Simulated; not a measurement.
# C2H8GaNSi: results and run times by method

C2H8GaNSi has 13 atoms, and is taken here as neutral and with spin multiplicity 1. A run at the CCSD(T)/def2-TZVPP level (295 basis functions) took 5.5 s, on one NVIDIA H100 GPU and 2 threads of an AMD EPYC 7R13 (Zen 3). Every run below took under ten seconds.

Neighbour distances include: Ga–Si 2.59 Å, Ga–N 2.27 Å, C–N 1.26 to 1.45 Å, Si–H 1.50 to 1.51 Å. Single points, run with an electronic-structure code. Each run used one NVIDIA H100 GPU and 2 threads of an AMD EPYC 7R13 (Zen 3).

| Method | Basis | Energy (hartree) | Correlation energy (hartree) | HOMO–LUMO gap (eV) | Dipole (D) | Wall time | Notes |
| --- | --- | --- | --- | --- | --- | --- | --- |
| PBE-D4 | def2-TZVPP (295 functions) | −2349.53073 | – | 1.78 | 4.17 | 2.5 s | also forces |
| r²SCAN-D4 | def2-TZVPP (295 functions) | −2350.01847 | – | 2.05 | 4.34 | 3.0 s | also forces |
| B3LYP-D4 | def2-TZVPP (295 functions) | −2350.24284 | – | 3.11 | 4.47 | 2.8 s | also forces |
| PBE0-D4 | def2-TZVPP (295 functions) | −2349.60618 | – | 3.47 | – | 2.1 s |  |
| ωB97X-V | def2-TZVPP (295 functions) | −2349.86846 | – | 7.34 | – | 3.1 s |  |
| B2PLYP | def2-TZVPP (295 functions) | −2349.53024 | – | – | – | 4.3 s | 17 frozen orbitals |
| MP2 | def2-QZVPP (570 functions) | −2348.27369 | −1.18306 | – | – | 9.0 s | 17 frozen orbitals |
| CCSD(T) | def2-TZVPP (295 functions) | −2348.01704 | −0.98139 | – | – | 5.5 s | 17 frozen orbitals |

No ratio to PBE-D4/def2-TZVPP is drawn for the higher levels, because of different settings or a GPU on a shared host.

The CCSD(T)/def2-TZVPP run was launched with `dft run in.yaml --threads 2 --pin off --events-out ev --progress --plain --max-ram 22528MiB --backend cuda --devices 0, --max-vram 18GiB`.

Times are wall-clock times, each measured once on a host shared with other jobs, which makes it rough. Other jobs may have used the GPU too. The program was a development build of December 2026, and later builds may differ in speed. Unless noted, its times include a search for a lower state from other starts. Results belong to these settings; their convergence is not shown here.
